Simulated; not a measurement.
# NaNH2O: results and run times by method

NaNH2O (SMILES [NH]1[OH+][Na-]1) has 5 atoms, and is taken here as neutral and with spin multiplicity 1. A run at the CCSD(T)/def2-TZVPP level (122 basis functions) took 24 s, on 1 thread of an AMD EPYC 7R43 (Zen 3).

Neighbour distances include: Na–O 2.19 Å, Na–N 2.13 Å, N–O 1.51 Å, O–H 0.96 Å. Single points, computed with an electronic-structure code. Each one ran with 1 thread of an AMD EPYC 7R43 (Zen 3).
- PBE0 (def2-TZVPD, 130 functions; also forces): 3.6 s; energy −293.21181 hartree, HOMO–LUMO gap 2.99 eV, dipole 6.02 D
- CCSD(T) (def2-TZVPP, 122 functions; 3 frozen orbitals): 24 s; energy −292.97475 hartree, correlation energy −0.67225 hartree

No cost ratio is given, since the runs differ in settings.

Another geometry was used too. Neighbour distances include: Na–O 2.12 Å, Na–N 2.04 Å, N–O 1.51 Å, O–H 0.97 Å. Single point, run with an electronic-structure code. Settings: def2-SVP (53 functions); no search from other starts. r²SCAN-D4 took 2.3 s on 1 thread of an AMD EPYC 7R43 (Zen 3). Result: energy −293.13095 hartree, HOMO–LUMO gap 1.49 eV.

The CCSD(T)/def2-TZVPP run was launched with `dft run input.yaml --threads 1 --pin off --max-ram 2610MiB --events-out events.jsonl --progress --plain --runs-dir runs`.

Times are wall-clock times, each measured once on a shared host, where other jobs can slow it. The program was a development build of December 2026, and later builds may differ in speed. Unless noted, its times include a search for a lower state from other starts. The results hold for the settings shown, and need not be converged.
